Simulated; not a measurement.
# What PBE and CCSD(T) cost for C2H4OSi

C2H4OSi has 8 atoms, and is taken here as neutral and with spin multiplicity 1. A run at the CCSD(T)/def2-TZVPP level (191 basis functions) took 45 s, on 2 threads of an Arm Neoverse V2. Every run below took under a minute.

Neighbour distances include: Si–O 2.08 Å, Si–C 1.86 to 1.93 Å, C–O 1.46 Å, C–C 1.48 Å. Single points, computed with an electronic-structure code. Settings: def2-TZVPP (191 functions). Hardware for each run: 2 threads of an Arm Neoverse V2.
- PBE-D4: 1.7 s; energy −442.99345 hartree
- r²SCAN-D4: 3.8 s; energy −443.20246 hartree
- B3LYP-D4: 2.5 s; energy −443.34454 hartree
- PBE0-D4: 2.6 s; energy −443.02309 hartree, HOMO–LUMO gap 5.36 eV
- ωB97M-V: 8.0 s; energy −443.24065 hartree
- CCSD(T) (8 frozen orbitals): 45 s; energy −442.56432 hartree, correlation energy −0.74111 hartree

With matching settings and hardware, r²SCAN-D4 took about 2.2 times as long as PBE-D4, ωB97M-V about 4.7 times and CCSD(T) about 26 times.

The CCSD(T) run was launched with `dft run in.yaml --threads 2 --pin off --events-out ev --progress --plain --max-ram 4352MiB`.

Times are wall-clock times, each measured once on a shared host, where other jobs can slow it. The program was a development build of December 2026, and later builds may differ in speed. Unless noted, its times include a search for a lower state from other starts. Results belong to these settings; their convergence is not shown here.
